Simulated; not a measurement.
# The cost of calculations on CH3GaInN

CH3GaInN has 7 atoms, and is taken here as neutral and with spin multiplicity 1. A run at the r²SCAN-D4/def2-SVP level (101 basis functions) needed 3.3 s, on 1 thread of an Arm Neoverse V2. Every run below took under ten seconds.

Neighbour distances: In–N 2.39 Å, Ga–N 2.14 Å, C–N 1.25 Å, C–H 1.10 to 1.11 Å. No bond of normal length joins CH2GaInN and H, which come within 2.34 Å. Single points, run with an electronic-structure code. Hardware for each run: 1 thread of an Arm Neoverse V2.
- r²SCAN-D4 (def2-SVP, 101 functions; no search from other starts; core potential): 3.3 s; energy −2209.31481 hartree, HOMO–LUMO gap 2.77 eV
- HF (STO-3G, 58 functions): 3.6 s; energy −7676.48201 hartree

No cost ratio is given, since the runs differ in settings.

The r²SCAN-D4/def2-SVP run was launched with `dft run input.yaml --threads 1 --pin off --max-ram 2610MiB --events-out events.jsonl --progress --plain --runs-dir runs`.

Times are wall-clock times, each measured once on a host shared with other jobs, which makes it rough. The times of the program are those of a development build of December 2026. Unless noted, its times include a search for a lower state from other starts. The results hold for the settings shown, and need not be converged.
